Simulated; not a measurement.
# AlGeH3ClF at 8 levels of theory: results, times and hardware

AlGeH3ClF has 7 atoms, and is taken here with a charge of +1 and with spin multiplicity 2. A run at the CCSD(T)/def2-TZVPP level (205 basis functions) finished in 20 s, on one NVIDIA H100 GPU and 2 threads of an AMD EPYC 7R13 (Zen 3). Every run below took under a minute.

Neighbour distances: Al–Ge 2.45 Å, Al–Cl 2.09 Å, Al–F 1.64 Å, Ge–H 1.54 Å. Single points, computed with an electronic-structure code. Settings: unrestricted.

| Method | Basis | Energy (hartree) | Correlation energy (hartree) | Wall time | Hardware | Notes |
| --- | --- | --- | --- | --- | --- | --- |
| PBE-D4 | def2-TZVPP (205 functions) | −2880.38839 | – | 8.0 s | 2 threads, AMD EPYC 7R13 (Zen 3) |  |
| r²SCAN-D4 | def2-TZVPP (205 functions) | −2881.01588 | – | 15 s | 2 threads, AMD EPYC 7R13 (Zen 3) |  |
| B3LYP-D4 | def2-TZVPP (205 functions) | −2881.21104 | – | 11 s | 2 threads, AMD EPYC 7R13 (Zen 3) |  |
| PBE0-D4 | def2-TZVPP (205 functions) | −2880.49445 | – | 9.0 s | 2 threads, AMD EPYC 7R13 (Zen 3) |  |
| ωB97M-V | def2-TZVPP (205 functions) | −2880.92391 | – | 26 s | 2 threads, AMD EPYC 7R13 (Zen 3) |  |
| B2PLYP | def2-TZVPP (205 functions) | −2880.44712 | – | 17 s | 2 threads, AMD EPYC 7R13 (Zen 3) | 20 frozen orbitals |
| MP2 | def2-QZVPP (376 functions) | −2878.95812 | −1.05999 | 15 s | 1 × NVIDIA H100 + 2 threads, AMD EPYC 7R13 (Zen 3) | 20 frozen orbitals |
| CCSD(T) | def2-TZVPP (205 functions) | −2878.63969 | −0.80985 | 20 s | 1 × NVIDIA H100 + 2 threads, AMD EPYC 7R13 (Zen 3) | 20 frozen orbitals |

No ratio to PBE-D4/def2-TZVPP is drawn for the higher levels, because of different hardware or settings or searches for a lower state.

The CCSD(T)/def2-TZVPP run was launched with `dft run in.yaml --threads 2 --pin off --events-out ev --progress --plain --max-ram 31744MiB --backend cuda --devices 0, --max-vram 18GiB`.

Times are wall-clock times, each measured once on a shared host, where other jobs can slow it. Other jobs may have used the GPU too. The program was a development build of December 2026, and later builds may differ in speed. Unless noted, its times include a search for a lower state from other starts. The results hold for the settings shown, and need not be converged.
